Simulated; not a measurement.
# What HF and r²SCAN cost for C3H3LiMg

C3H3LiMg has 8 atoms, and is taken here as neutral and with spin multiplicity 1. A run at the r²SCAN-D4/def2-SVP level (84 basis functions) needed 1.4 s, on 2 threads of an Arm Neoverse V1.

Neighbour distances include: Mg–C 2.15 Å, Li–Mg 2.82 Å, C–C 1.37 to 1.46 Å, Li–C 1.99 Å. Single points, computed with an electronic-structure code. Each one ran with 2 threads of an Arm Neoverse V1.
- r²SCAN-D4 (def2-SVP, 84 functions; no search from other starts): 1.4 s; energy −323.32145 hartree
- HF (STO-3G, 32 functions): 0.12 s; energy −318.29863 hartree

No cost ratio is given, since the runs differ in settings.

The r²SCAN-D4/def2-SVP run was launched with `dft run input.yaml --threads 2 --pin off --max-ram 4350MiB --events-out events.jsonl --progress --plain --runs-dir runs`.

Each time is the wall time of a single run on a host shared with other jobs, which makes it rough. The times of the program are those of a development build of December 2026. Unless noted, its times include a search for a lower state from other starts. Results belong to these settings; their convergence is not shown here.
